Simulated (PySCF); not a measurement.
# Timings for C4H10SSi2: mPW1PW91 and PBE0

C4H10SSi2 has 17 atoms, and is taken here as neutral and with spin multiplicity 1. A TDDFT calculation at the PBE0/def2-SVPD level (235 basis functions) took 31 s in PySCF, on 1 thread of an Arm Neoverse V2. Every run below took under a minute.

Neighbour distances include: Si–Si 2.76 Å, C–S 1.64 Å, Si–C 1.91 to 1.95 Å, C–C 1.45 to 1.49 Å. TDDFT calculations with polarisability, computed with PySCF 2.14.0 (with in-house routines). Settings: density fitting. Hardware for each run: 1 thread of an Arm Neoverse V2.

| Method | Basis | Lowest singlet excitation (eV) | HOMO–LUMO gap (eV) | Wall time | Notes |
| --- | --- | --- | --- | --- | --- |
| PBE0 | def2-SVPD (235 functions) | 2.79 | 4.46 | 31 s | 6 singlets and 2 triplets |
| mPW1PW91 | ANO-RCC-VDZP (160 functions) | 2.79 | 4.48 | 21 s | 1 singlet and 5 triplets |

No ratio is drawn from the two times, since the runs differ in settings.

Each time is the wall time of a single run on a shared host, where other jobs can slow it. The results hold for the settings shown, and need not be converged.
